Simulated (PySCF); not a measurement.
# C7H7Cl at 4 levels of theory: results, times and hardware

C7H7Cl (SMILES Cc1ccccc1Cl) has 15 atoms, and is taken here as neutral and with spin multiplicity 1. An NMR calculation at the PBE0/pcSseg-2 level (393 basis functions) needed 34 s in PySCF, on 2 threads of an AMD EPYC 9R45 (Zen 5). Every run below took under a minute.

Neighbour distances: C–Cl 1.73 Å, C–C 1.39 to 1.49 Å, C–H 1.08 to 1.09 Å. NMR calculations, run with PySCF 2.14.0 (with in-house routines). Settings: pcSseg-2 (393 functions); density fitting. Each run used 2 threads of an AMD EPYC 9R45 (Zen 5).

| Method | Mean C shielding (ppm) | Mean H shielding (ppm) | HOMO–LUMO gap (eV) | Wall time | Notes |
| --- | --- | --- | --- | --- | --- |
| KT3 | 68.2 | 26.46 | 4.71 | 37 s |  |
| B97-2 | 63.1 | 26.33 | 6.26 | 26 s |  |
| PBE0 | 61.3 | 26.18 | 6.53 | 34 s | also field gradients and fields on a grid |
| ωB97X-D | 60.1 | 26.29 | 10.00 | 35 s |  |

On like hardware and at like settings, ωB97X-D took about as long as KT3. No ratio to KT3 is drawn for PBE0, since the runs differ in settings.

Times are wall-clock times, each measured once on a host shared with other jobs, which makes it rough. Results belong to these settings; their convergence is not shown here.
